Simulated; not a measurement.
# What r²SCAN and MP2 cost for C2FS

C2FS (SMILES FC#C[S]) has 4 atoms, and is taken here as neutral and with spin multiplicity 2. A run at the MP2/def2-TZVPP level (135 basis functions) took 3.3 s, on 1 thread of an Intel Xeon 6975P-C (Granite Rapids).

Neighbour distances: C–S 1.62 Å, C–F 1.27 Å, C–C 1.23 Å. Single points, run with an electronic-structure code. Settings: unrestricted. Hardware for each run: 1 thread of an Intel Xeon 6975P-C (Granite Rapids).

| Method | Basis | Energy (hartree) | Correlation energy (hartree) | Dipole (D) | Wall time | Notes |
| --- | --- | --- | --- | --- | --- | --- |
| PBE0 | def2-TZVPD (160 functions) | −573.87314 | – | 1.09 | 5.1 s | also forces |
| MP2 | def2-TZVPP (135 functions) | −573.33988 | −0.67317 | – | 3.3 s | 8 frozen orbitals |
| CCSD(T) | def2-SVP (60 functions) | −572.88925 | −0.57312 | – | 2.2 s | 8 frozen orbitals |

No ratio to PBE0/def2-TZVPD is drawn for MP2/def2-TZVPP or CCSD(T)/def2-SVP, since the runs differ in settings.

Another geometry was used too. Neighbour distances: C–S 1.63 Å, C–F 1.28 Å, C–C 1.21 Å. Single point, computed with an electronic-structure code. Settings: def2-SVP (60 functions); unrestricted; no search from other starts. r²SCAN-D4 took 15 s on 1 thread of an Intel Xeon 6975P-C (Granite Rapids). Result: energy −573.74108 hartree.

The MP2/def2-TZVPP run was launched with `dft run input.yaml --threads 1 --pin off --max-ram 2610MiB --events-out events.jsonl --progress --plain --runs-dir runs`.

Each time is the wall time of a single run on a host shared with other jobs, which makes it rough. The times of the program are those of a development build of December 2026. Unless noted, its times include a search for a lower state from other starts. Results belong to these settings; their convergence is not shown here.
